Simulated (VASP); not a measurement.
# MoTc3: results and run times by method

The system is a crystal of composition MoTc3. A run at the r²SCAN level (4 atoms, 10×10×10 k mesh) finished in 10 min in VASP, with 1 MPI rank on an Intel Xeon.

Cell: 4 atoms, space group I4/mmm, edges of 3.920, 3.920 and 4.790 Å, angles of 114.2°, 114.2° and 90°, 15.00 Å³ per atom. Single point with forces, stress and fields on a grid, computed with VASP 6.6.1. Settings: plane waves to 550 eV with PAW (Mo_sv, Tc_pv); a 10×10×10 k mesh; no spin polarisation. r²SCAN took 10 min with 1 MPI rank on an Intel Xeon. Result: no gap, pressure −6.3 GPa.

The time of r²SCAN includes a first step with PBE, which took 2.3 min.

Another cell: 4 atoms, space group I4/mmm, edges of 4.790 Å, angles of 131.7°, 131.7° and 70.7°, 15.00 Å³ per atom. Single point with forces and stress, run with VASP 6.6.1. Settings: plane waves to 520 eV with PAW (Mo_sv, Tc_pv); an 8×8×8 k mesh; no spin polarisation. PBEsol took 84 s with 1 MPI rank on an AMD EPYC 9R45 (Zen 5). Result: no gap, pressure −11.5 GPa.

Each step of the r²SCAN run was launched with `mpirun -np 1 vasp_std > vasp.out`.

Times are wall-clock times, each measured once on a host shared with other jobs, which makes it rough. Results belong to these settings; their convergence is not shown here.
